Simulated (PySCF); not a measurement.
# What RPA@PBE and G₀W₀@PBE0 cost for C2H2ClF

The system is C2H2ClF in a periodic box. A run at the G₀W₀@PBE0 level (6 atoms, 1×1×1 k mesh) finished in 39 s in PySCF, on 2 threads of an Arm Neoverse V2, building on an earlier run. Every run below took under a minute.

Cell: 6 atoms, edges of 12.000, 13.000 and 10.000 Å, angles of 90°. Single points, computed with PySCF 2.14.0. Settings: Gaussian basis pob-tzvp-rev2 (all-electron); a 1×1×1 k mesh; no spin polarisation; integrals read from an earlier run. Hardware for each run: 2 threads of an Arm Neoverse V2.
- RPA@PBE (8 frozen bands; time includes a second solve with a finite-size correction): 28 s; correlation energy −3.955 eV/atom
- G₀W₀@PBE0 (8 frozen bands): 39 s; gap 12.47 eV

No ratio is drawn from the two times, because of a start from an earlier run. The 12.47 eV of G₀W₀@PBE0 is a quasiparticle gap; its starting point has 7.86 eV.

The G₀W₀@PBE0 run was launched with `OMP_NUM_THREADS=2 python -u run.py > log`.

Each time is the wall time of a single run on a shared host, where other jobs can slow it. Gaps lie between the cell's highest filled and lowest empty level on the k mesh. Results belong to these settings; their convergence is not shown here.
